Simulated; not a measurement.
What HF and r²SCAN cost for SnSi3H9Cl

SnSi3H9Cl (SMILES [SiH3][SiH2][SnH2][SiH2]Cl) has 14 atoms, and is taken here as neutral and with spin multiplicity 1. A run at the r²SCAN-D4/def2-SVP level (143 basis functions) took 3.6 s, on 2 threads of an Arm Neoverse V2. Every run below took under ten seconds.

Neighbour distances include: Sn–Si 2.54 to 2.56 Å, Si–Cl 2.00 Å, Si–Si 2.31 Å, Sn–H 1.70 Å. Single points, computed with an electronic-structure code. Hardware for each run: 2 threads of an Arm Neoverse V2.

Method     Basis                     Energy (hartree)  HOMO–LUMO gap (eV)  Wall time  Notes
r²SCAN-D4  def2-SVP (143 functions)  −1547.95713       5.02                3.6 s      no search from other starts; core potential
HF         STO-3G (72 functions)     −7280.05009       –                   0.90 s

No cost ratio is given, since the runs differ in settings.

The r²SCAN-D4/def2-SVP run was launched with:
    dft run input.yaml --threads 2 --pin off --max-ram 6090MiB --events-out events.jsonl --progress --plain --runs-dir runs

Times are wall-clock times, each measured once on a host shared with other jobs, which makes it rough. The program was a development build of December 2026, and later builds may differ in speed. Unless noted, its times include a search for a lower state from other starts. The results hold for the settings shown, and need not be converged.
